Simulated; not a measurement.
Timings for GaH2Cl: PBE, CCSD(T) and more

GaH2Cl has 4 atoms, and is taken here with a charge of +1 and with spin multiplicity 2. A run at the CCSD(T)/def2-TZVPP level (118 basis functions) needed 7.5 s, on 4 threads of an Arm Neoverse V2. Every run below took under a minute.

Neighbour distances: Ga–Cl 2.15 Å, Ga–H 1.56 Å. Single points, run with an electronic-structure code. Settings: unrestricted. Each one ran with 4 threads of an Arm Neoverse V2.

Method     Basis                       Energy (hartree)  Correlation energy (hartree)  Wall time  Notes
PBE-D4     def2-TZVPP (118 functions)  −2385.43836       –                             2.2 s
r²SCAN-D4  def2-TZVPP (118 functions)  −2385.87452       –                             5.5 s
B3LYP-D4   def2-TZVPP (118 functions)  −2385.98445       –                             1.4 s
PBE0-D4    def2-TZVPP (118 functions)  −2385.50558       –                             1.4 s
ωB97M-V    def2-TZVPP (118 functions)  −2385.76827       –                             9.5 s
B2PLYP     def2-TZVPP (118 functions)  −2385.40932       –                             4.0 s      14 frozen orbitals
MP2        def2-QZVPP (219 functions)  −2384.29001       −0.64234                      20 s       14 frozen orbitals
CCSD(T)    def2-TZVPP (118 functions)  −2384.02252       −0.42947                      7.5 s      14 frozen orbitals

No ratio to PBE-D4/def2-TZVPP is drawn for the higher levels, because of different settings or searches for a lower state. The T1 diagnostic reaches 0.048, so coupled cluster is less dependable here than usual.

The CCSD(T)/def2-TZVPP run was launched with:
    dft run in.yaml --threads 4 --pin off --events-out ev --progress --plain --max-ram 10444MiB

Times are wall-clock times, each measured once on a shared host, where other jobs can slow it. The times of the program are those of a development build of December 2026. Unless noted, its times include a search for a lower state from other starts. The results hold for the settings shown, and need not be converged.
